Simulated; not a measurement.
# HfNH5O2Cl2: results and run times by method

HfNH5O2Cl2 has 11 atoms, and is taken here as neutral and with spin multiplicity 1. A geometry optimisation at the PBE0-D4/def2-SVP level (135 basis functions) needed 32 s, on 4 threads of an Arm Neoverse V1.

Neighbour distances at the start include: Hf–Cl 2.38 Å, Hf–O 1.90 to 2.03 Å, Hf–N 2.01 Å, Cl–H 1.33 Å. No bond of normal length joins HfNH4O2Cl and HCl, which come within 2.20 Å. Geometry optimisation, run with an electronic-structure code. Settings: def2-SVP (135 functions); core potential. PBE0-D4 took 32 s on 4 threads of an Arm Neoverse V1. Result: energy −1175.91408 hartree, dipole 4.77 D.

Neighbour distances at the start include: Hf–Cl 2.39 Å, Hf–O 1.92 to 1.94 Å, Hf–N 2.16 Å, Cl–H 1.35 Å. No bond of normal length joins HfNH4O2Cl and HCl, which come within 2.25 Å. Geometry optimisation, computed with an electronic-structure code. Settings: def2-SVP (135 functions); core potential. PBE took 70 s on 4 threads of an Intel Xeon Platinum 8259CL (Cascade Lake). Result: energy −1175.92660 hartree, dipole 2.96 D.

The PBE0-D4 run was launched with `dft run input.yaml --threads 4 --pin off --max-ram 5120MiB --backend cpu --events-out ev --progress --plain --runs-dir out`.

Each time is the wall time of a single run on a shared host, where other jobs can slow it. The times of the program are those of a development build of December 2026. Unless noted, its times include a search for a lower state from other starts. The results hold for the settings shown, and need not be converged.
